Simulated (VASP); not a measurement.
# Mg2Br4 at 3 levels of theory: results, times and hardware

The system is a slab of composition Mg2Br4. A run at the r²SCAN level (6 atoms, 6×6×1 k mesh) needed 13 min in VASP, with 1 MPI rank on an Intel Xeon Platinum 8481C (Sapphire Rapids).

Cell: 6 atoms, edges of 3.810, 3.810 and 24.390 Å, angles of 90°, 90° and 120°. Single points with forces and stress, computed with VASP 6.6.1. Settings: a 6×6×1 k mesh; no spin polarisation.

| Method | Basis | Gap (eV) | Largest force (eV/Å) | Wall time | Hardware |
| --- | --- | --- | --- | --- | --- |
| LDA | PAW (Br, Mg), 520 eV | 4.24 | 0.536 | 99 s | 1 MPI rank, Intel Xeon Platinum 8481C (Sapphire Rapids) |
| PBE | PAW (Br, Mg), 520 eV | 4.52 | 0.361 | 1.9 min | 1 MPI rank, Intel Xeon (Emerald Rapids) |
| r²SCAN | PAW (Br, Mg), 580 eV | 5.37 | 0.467 | 13 min | 1 MPI rank, Intel Xeon Platinum 8481C (Sapphire Rapids) |

No ratio to PBE is drawn for r²SCAN, since the runs differ in hardware and settings. The time of r²SCAN includes a first step with PBE, which took 87 s.

Each step of the r²SCAN run was launched with `mpirun -np 1 vasp_std > vasp.out`.

Each time is the wall time of a single run on a host shared with other jobs, which makes it rough. Gaps lie between the cell's highest filled and lowest empty level on the k mesh. The results hold for the settings shown, and need not be converged.
